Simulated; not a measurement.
# The cost of calculations on AlSiH3SF2

AlSiH3SF2 has 8 atoms, and is taken here with a charge of +1 and with spin multiplicity 2. A run at the PBE0-D4/def2-TZVP level (191 basis functions) needed 7.5 s, on 4 threads of an Arm Neoverse N1, building on an earlier run. Every run below took under a minute.

Neighbour distances: Si–S 2.17 Å, Al–S 2.15 Å, Al–F 1.65 to 1.66 Å, Si–H 1.49 Å. Single points, computed with an electronic-structure code. Settings: def2-TZVP (191 functions); unrestricted; no search from other starts; started from an earlier run. Each run used 4 threads of an Arm Neoverse N1.

| Method | Energy (hartree) | Wall time |
| --- | --- | --- |
| PBE-D4 | −1130.93064 | 5.0 s |
| r²SCAN-D4 | −1131.41649 | 11 s |
| PBE0-D4 | −1131.00798 | 7.5 s |

No ratio to PBE-D4 is drawn for r²SCAN-D4 or PBE0-D4, because of a start from an earlier run.

The PBE0-D4 run was launched with `dft run in.yaml --threads 4 --pin off --events-out ev --progress --plain --max-ram 3916MiB`.

Each time is the wall time of a single run on a shared host, where other jobs can slow it. The times of the program are those of a development build of December 2026. Results belong to these settings; their convergence is not shown here.
